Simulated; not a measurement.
# LuNi4In at 2 levels of theory: results, times and hardware

The system is a periodic cell of composition LuNi4In. A run at the r²SCAN level (24 atoms, 3×3×3 k mesh) needed 7.9 s, on 8 threads of an Intel Xeon 6975P-C (Granite Rapids). Every run below took under a minute.

Cell: 24 atoms, space group F-43m, edges of 7.004 Å, angles of 90°, 14.32 Å³ per atom. Single point with forces and stress, run with an electronic-structure code. Settings: plane waves to 420 eV with PAW; a 4×4×4 k mesh; no spin polarisation. PBE took 25 s on 8 threads of an Arm Neoverse V1. Result: no gap, pressure 0.0 GPa.

Another cell: 24 atoms, space group F-43m, edges of 6.921 Å, angles of 90°, 13.81 Å³ per atom. Single point with forces and stress, run with an electronic-structure code. Settings: plane waves to 500 eV with PAW; a 3×3×3 k mesh; no spin polarisation. r²SCAN took 7.9 s on 8 threads of an Intel Xeon 6975P-C (Granite Rapids). Result: no gap, pressure 0.0 GPa, largest force 0.008 eV/Å.

The r²SCAN run was launched with `dft run input.yaml --threads 8 --pin off --max-ram 14336MiB --backend cpu --events-out ev --progress --plain --runs-dir out`.

Each time is the wall time of a single run on a shared host, where other jobs can slow it. The program was a development build of December 2026, and later builds may differ in speed. The results hold for the settings shown, and need not be converged.
